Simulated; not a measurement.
# What LDA and CCSD(T) cost for GaAlBSiH5S

GaAlBSiH5S has 10 atoms, and is taken here as neutral and with spin multiplicity 1. A run at the CCSD(T)/def2-TZVPP level (275 basis functions) took 4.0 min, on 4 threads of an Arm Neoverse V2.

Neighbour distances include: Ga–S 2.30 Å, Ga–Si 2.40 Å, Ga–Al 2.99 Å, Ga–B 2.03 Å. Single points, computed with an electronic-structure code. Each one ran with 4 threads of an Arm Neoverse V2.

| Method | Basis | Energy (hartree) | Correlation energy (hartree) | HOMO–LUMO gap (eV) | Dipole (D) | Wall time | Notes |
| --- | --- | --- | --- | --- | --- | --- | --- |
| LDA | def2-TZVPP (275 functions) | −2875.96112 | – | 2.59 | – | 1.9 s |  |
| revPBE-D4 | def2-TZVPP (275 functions) | −2882.57745 | – | 2.70 | – | 3.2 s |  |
| B97M-V | def2-TZVPP (275 functions) | −2882.29725 | – | 3.04 | – | 15 s |  |
| r²SCAN-D4 | def2-TZVPP (275 functions) | −2882.77710 | – | 3.03 | 1.44 | 8.5 s | also forces |
| CAM-B3LYP-D4 | def2-TZVPP (275 functions) | −2882.99881 | – | 6.68 | – | 7.0 s |  |
| HSE06-D4 | def2-TZVPP (275 functions) | −2882.20239 | – | 3.68 | – | 6.0 s |  |
| PBE0-D4 | def2-TZVPP (275 functions) | −2882.22525 | – | 4.44 | – | 6.0 s |  |
| PBE-QIDH | def2-TZVPP (275 functions) | −2881.60981 | – | – | – | 9.0 s | 25 frozen orbitals |
| MP2 | cc-pVTZ-DK (245 functions) | −2900.99893 | −0.63138 | – | – | 13 s | 25 frozen orbitals; also forces |
| RPA@PBE | def2-TZVPP (275 functions) | −2880.41349 | −1.22510 | – | – | 7.5 s | 25 frozen orbitals |
| CCSD(T) | def2-TZVPP (275 functions) | −2880.06099 | −0.78546 | – | – | 4.0 min | 25 frozen orbitals |

With matching settings and hardware, PBE-QIDH/def2-TZVPP took about 4.9 times as long as LDA/def2-TZVPP, RPA@PBE/def2-TZVPP about 4.1 times and CCSD(T)/def2-TZVPP about 130 times. No ratio to LDA/def2-TZVPP is drawn for r²SCAN-D4/def2-TZVPP or MP2/cc-pVTZ-DK, since the runs differ in settings.

The CCSD(T)/def2-TZVPP run was launched with `dft run in.yaml --threads 4 --pin off --events-out ev --progress --plain --max-ram 10444MiB`.

Times are wall-clock times, each measured once on a shared host, where other jobs can slow it. The program was a development build of December 2026, and later builds may differ in speed. Unless noted, its times include a search for a lower state from other starts. Results belong to these settings; their convergence is not shown here.
